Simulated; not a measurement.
# Ge3H at 6 levels of theory: results, times and hardware

Ge3H has 4 atoms, and is taken here as neutral and with spin multiplicity 2. A run at the CCSD(T)/def2-SVP level (101 basis functions) finished in 19 s, on 4 threads of an Arm Neoverse V2, building on an earlier run. Every run below took under a minute.

Neighbour distances: Ge–Ge 2.27 to 2.52 Å, Ge–H 1.54 Å. Single points, run with an electronic-structure code. Settings: unrestricted; no search from other starts; started from an earlier run. Each run used 4 threads of an Arm Neoverse V2.
- PBE-D4 (def2-TZVP, 150 functions; also forces): 2.6 s; energy −6230.65735 hartree, dipole 0.46 D
- r²SCAN-D4 (def2-TZVP, 150 functions): 7.0 s; energy −6231.55770 hartree
- PBE0-D4 (def2-TZVP, 150 functions): 4.7 s; energy −6230.80315 hartree
- ωB97M-V (def2-TZVP, 150 functions): 19 s; energy −6231.23152 hartree
- PBE-QIDH (def2-TZVP, 150 functions; 27 frozen orbitals): 8.5 s; energy −6229.79811 hartree
- CCSD(T) (def2-SVP, 101 functions; 27 frozen orbitals): 19 s; energy −6226.51246 hartree, correlation energy −0.66557 hartree

No ratio to PBE-D4/def2-TZVP is drawn for the higher levels, since the runs differ in settings.

The CCSD(T)/def2-SVP run was launched with `dft run in.yaml --threads 4 --pin off --events-out ev --progress --plain --max-ram 3916MiB`.

Times are wall-clock times, each measured once on a host shared with other jobs, which makes it rough. The times of the program are those of a development build of December 2026. Results belong to these settings; their convergence is not shown here.
